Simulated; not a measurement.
The cost of calculations on C4H3ClF2O

C4H3ClF2O (SMILES FC1=C(Cl)CC(F)O1) has 11 atoms, and is taken here as neutral and with spin multiplicity 1. A run at the CCSD(T)/def2-SVP level (131 basis functions) took 25 s, on 4 threads of an Arm Neoverse V1. Every run below took under a minute.

Neighbour distances include: C–Cl 1.72 Å, C–F 1.31 to 1.37 Å, C–O 1.36 to 1.42 Å, C–C 1.34 to 1.54 Å. Single points, computed with an electronic-structure code. Each one ran with 4 threads of an Arm Neoverse V1.

Method   Basis                       Energy (hartree)  Correlation energy (hartree)  Wall time  Notes
MP2      def2-TZVPP (301 functions)  −888.15250        −1.54394                      7.2 s      12 frozen orbitals
CCSD(T)  def2-SVP (131 functions)    −887.21276        −1.27899                      25 s       12 frozen orbitals

No cost ratio is given, since the runs differ in settings.

Another geometry was used too. Neighbour distances include: C–Cl 1.71 Å, C–F 1.32 to 1.37 Å, C–O 1.37 to 1.40 Å, C–C 1.33 to 1.54 Å. Single point, computed with an electronic-structure code. Settings: def2-SVP (131 functions); no search from other starts. r²SCAN-D4 took 1.9 s on 4 threads of an Arm Neoverse V1. Result: energy −888.59847 hartree.

The CCSD(T)/def2-SVP run was launched with:
    dft run input.yaml --threads 4 --pin off --max-ram 7830MiB --events-out events.jsonl --progress --plain --runs-dir runs

Times are wall-clock times, each measured once on a shared host, where other jobs can slow it. The program was a development build of December 2026, and later builds may differ in speed. Unless noted, its times include a search for a lower state from other starts. The results hold for the settings shown, and need not be converged.
